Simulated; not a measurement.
# LiO at 6 levels of theory: results, times and hardware

The system is a crystal of composition LiO. A relaxation of cell and atoms at the B3LYP level (2 atoms, 5×5×5 k mesh) took 31 s, on 2 threads of an Intel Xeon Platinum 8259CL (Cascade Lake). Every run below took under a minute.

Starting cell: 2 atoms, space group Pm-3m, edges of 2.538 Å, angles of 90°, 8.18 Å³ per atom. Relaxations of cell and atoms, computed with an electronic-structure code. Settings: no spin polarisation.
- PBE (plane waves to 420 eV with PAW; 10×10×10 mesh): 3.0 s on 2 threads of an Arm Neoverse V1; relaxed volume 7.74 Å³/atom, no gap
- r²SCAN (plane waves to 500 eV with PAW; 10×10×10 mesh): 4.7 s on 2 threads of an Arm Neoverse V1; relaxed volume 7.44 Å³/atom, no gap
- HF (plane waves to 420 eV with PAW; 5×5×5 mesh): 18 s on one NVIDIA H100 GPU and 2 threads of an AMD EPYC 7R13 (Zen 3); relaxed volume 7.04 Å³/atom, no gap
- B3LYP (plane waves to 420 eV with PAW; 5×5×5 mesh; also fields on a grid): 31 s on 2 threads of an Intel Xeon Platinum 8259CL (Cascade Lake); relaxed volume 7.43 Å³/atom, no gap
- HSE06 (plane waves to 420 eV with PAW; 5×5×5 mesh): 25 s on one NVIDIA H100 GPU and 2 threads of an AMD EPYC 7R13 (Zen 3); relaxed volume 7.22 Å³/atom, no gap
- PBE0 (plane waves to 420 eV with PAW; 5×5×5 mesh; also fields on a grid): 15 s on 2 threads of an Arm Neoverse V2; relaxed volume 7.21 Å³/atom, no gap

No ratio to PBE is drawn for the higher levels, since the runs differ in hardware or settings.

The B3LYP run was launched with `dft run input.yaml --threads 2 --pin off --max-ram 5632MiB --backend cpu --events-out ev --progress --plain --runs-dir out`.

Times are wall-clock times, each measured once on a host shared with other jobs, which makes it rough. Other jobs may have used the GPU too. The program was a development build of December 2026, and later builds may differ in speed. The 5×5×5 mesh is coarse, and a denser one would cost more. The results hold for the settings shown, and need not be converged.
